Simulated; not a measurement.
# What r²SCAN and B3LYP cost for AlH4F

AlH4F has 6 atoms, and is taken here as neutral and with spin multiplicity 1. A geometry optimisation at the B3LYP-D4/6-31G* level (42 basis functions) took 11 s, on 1 thread of an Arm Neoverse V2. Every run below took under a minute.

Neighbour distances at the start: Al–F 1.68 Å, Al–H 1.58 Å, H–H 0.71 Å. No bond of normal length joins AlH2F and H2, which come within 2.13 Å. Geometry optimisation, run with an electronic-structure code. Settings: 6-31G* (42 functions). B3LYP-D4 took 11 s on 1 thread of an Arm Neoverse V2. Result: energy −344.70989 hartree, dipole 1.26 D.

Neighbour distances at the start: Al–F 1.68 Å, Al–H 1.58 Å, H–H 0.72 Å. No bond of normal length joins AlH2F and H2, which come within 2.13 Å. Geometry optimisation, run with an electronic-structure code. Settings: def2-SVP (52 functions). r²SCAN-D4 took 9.3 s on 1 thread of an Intel Xeon Platinum 8488C (Sapphire Rapids). Result: energy −344.46714 hartree, dipole 1.57 D.

The B3LYP-D4/6-31G* run was launched with `dft run input.yaml --threads 1 --pin off --max-ram 2048MiB --backend cpu --events-out ev --progress --plain --runs-dir out`.

Each time is the wall time of a single run on a host shared with other jobs, which makes it rough. The times of the program are those of a development build of December 2026. Unless noted, its times include a search for a lower state from other starts. The results hold for the settings shown, and need not be converged.
